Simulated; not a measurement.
# The cost of calculations on CH2FSi2

CH2FSi2 has 6 atoms, and is taken here with a charge of +1 and with spin multiplicity 1. A run at the CCSD(T)/def2-TZVPP level (174 basis functions) finished in 31 s, on 2 threads of an Arm Neoverse V2. Every run below took under a minute.

Neighbour distances: Si–F 2.02 Å, Si–C 1.64 to 1.71 Å, Si–H 1.47 Å, F–H 0.94 Å. Single points, computed with an electronic-structure code. Settings: def2-TZVPP (174 functions). Each run used 2 threads of an Arm Neoverse V2.

| Method | Energy (hartree) | Correlation energy (hartree) | HOMO–LUMO gap (eV) | Wall time | Notes |
| --- | --- | --- | --- | --- | --- |
| PBE-D4 | −717.37035 | – | – | 2.2 s |  |
| r²SCAN-D4 | −717.67953 | – | – | 3.8 s |  |
| B3LYP-D4 | −717.84965 | – | – | 3.5 s |  |
| PBE0-D4 | −717.41375 | – | 4.94 | 4.0 s |  |
| ωB97M-V | −717.72928 | – | – | 10 s |  |
| CCSD(T) | −716.67525 | −0.66191 | – | 31 s | 12 frozen orbitals |

With matching settings and hardware, r²SCAN-D4 took about 1.7 times as long as PBE-D4, ωB97M-V about 4.5 times and CCSD(T) about 14 times.

The CCSD(T) run was launched with `dft run in.yaml --threads 2 --pin off --events-out ev --progress --plain --max-ram 4352MiB`.

Times are wall-clock times, each measured once on a host shared with other jobs, which makes it rough. The times of the program are those of a development build of December 2026. Unless noted, its times include a search for a lower state from other starts. Results belong to these settings; their convergence is not shown here.
